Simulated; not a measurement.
# The cost of calculations on C3H9InO2

C3H9InO2 (SMILES CCC[O][InH][OH]) has 15 atoms, and is taken here as neutral and with spin multiplicity 1. A run at the r²SCAN-D4/def2-SVP level (141 basis functions) needed 4.2 s, on 2 threads of an Arm Neoverse V2. Every run below took under ten seconds.

Neighbour distances include: In–O 1.95 to 1.98 Å, C–O 1.40 Å, C–C 1.52 to 1.53 Å, In–H 1.67 Å. Single points, run with an electronic-structure code. Hardware for each run: 2 threads of an Arm Neoverse V2.

| Method | Basis | Energy (hartree) | HOMO–LUMO gap (eV) | Wall time | Notes |
| --- | --- | --- | --- | --- | --- |
| r²SCAN-D4 | def2-SVP (141 functions) | −460.03193 | 4.55 | 4.2 s | no search from other starts; core potential |
| HF | STO-3G (61 functions) | −5948.04678 | – | 0.70 s |  |

No ratio is drawn from the two times, since the runs differ in settings.

The r²SCAN-D4/def2-SVP run was launched with `dft run input.yaml --threads 2 --pin off --max-ram 6090MiB --events-out events.jsonl --progress --plain --runs-dir runs`.

Times are wall-clock times, each measured once on a host shared with other jobs, which makes it rough. The program was a development build of December 2026, and later builds may differ in speed. Unless noted, its times include a search for a lower state from other starts. The results hold for the settings shown, and need not be converged.
